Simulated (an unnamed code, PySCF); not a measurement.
# The cost of calculations on C3H6BFSi

C3H6BFSi (SMILES C[SiH2]C#CBF) has 12 atoms, and is taken here as neutral and with spin multiplicity 1. A run at the CCSD(T)/def2-SVP level (118 basis functions) needed 20 s in the unnamed code, on 2 threads of an Intel Xeon at 2.7 GHz.

Neighbour distances include: Si–C 1.85 to 1.88 Å, B–F 1.34 Å, C–C 1.24 Å, B–C 1.52 Å. Single points, computed with the unnamed code. Hardware for each run: 2 threads of an Intel Xeon at 2.7 GHz.

| Method | Basis | Energy (hartree) | Correlation energy (hartree) | Wall time | Notes |
| --- | --- | --- | --- | --- | --- |
| MP2 | def2-TZVPP (281 functions) | −531.22784 | −0.93947 | 15 s | 10 frozen orbitals |
| CCSD(T) | def2-SVP (118 functions) | −530.73287 | −0.83085 | 20 s | 10 frozen orbitals |

No ratio is drawn from the two times, since the runs differ in settings.

Another geometry was used too. Neighbour distances include: Si–C 1.86 to 1.90 Å, B–F 1.32 Å, C–C 1.21 Å, B–C 1.51 Å. Single point, computed with PySCF 2.14.0 (with in-house routines). Settings: def2-SVP (118 functions); density fitting; continuum solvent, chloroform; B3LYP. Result: energy −531.88299 hartree, HOMO–LUMO gap 5.94 eV, dipole 2.45 D.

Neighbour distances include: Si–C 1.86 to 1.90 Å, B–F 1.32 Å, C–C 1.21 Å, B–C 1.51 Å. Single point, computed with the unnamed code. Settings: def2-SVP (118 functions); no search from other starts. r²SCAN-D4 took 1.7 s on 2 threads of an Intel Xeon at 2.7 GHz. Result: energy −531.68957 hartree.

The CCSD(T)/def2-SVP run was launched with `dft run input.yaml --threads 2 --pin off --max-ram 4350MiB --events-out events.jsonl --progress --plain --runs-dir runs`.

Times are wall-clock times, each measured once on a host shared with other jobs, which makes it rough. The times of the unnamed code are those of a development build of December 2026. Unless noted, its times include a search for a lower state from other starts. Results belong to these settings; their convergence is not shown here.
